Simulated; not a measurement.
# What PBE and r²SCAN cost for NbBO4

The system is a crystal of composition NbBO4. A relaxation of cell and atoms at the r²SCAN level (12 atoms, 6×6×6 k mesh) finished in 53 s, on 1 thread of an Intel Xeon 6975P-C (Granite Rapids).

Starting cell: 12 atoms, space group I4_1/amd, edges of 5.225 Å, angles of 106.2°, 106.2° and 116.3°, 9.05 Å³ per atom. Relaxations of cell and atoms, run with an electronic-structure code. Settings: a 6×6×6 k mesh; no spin polarisation.

| Method | Basis | Relaxed volume (Å³/atom) | Gap (eV) | Wall time | Hardware |
| --- | --- | --- | --- | --- | --- |
| PBE | PAW, 420 eV | 9.07 | 2.65 | 69 s | 1 thread, Intel Xeon Platinum 8259CL (Cascade Lake) |
| r²SCAN | PAW, 500 eV | 8.88 | 3.13 | 53 s | 1 thread, Intel Xeon 6975P-C (Granite Rapids) |

No cost ratio is given, since the runs differ in hardware and settings.

The r²SCAN run was launched with `dft run input.yaml --threads 1 --pin off --max-ram 2560MiB --backend cpu --events-out ev --progress --plain --runs-dir out`.

Each time is the wall time of a single run on a host shared with other jobs, which makes it rough. The program was a development build of December 2026, and later builds may differ in speed. Gaps are read on the k mesh, which can miss the band edges. Results belong to these settings; their convergence is not shown here.
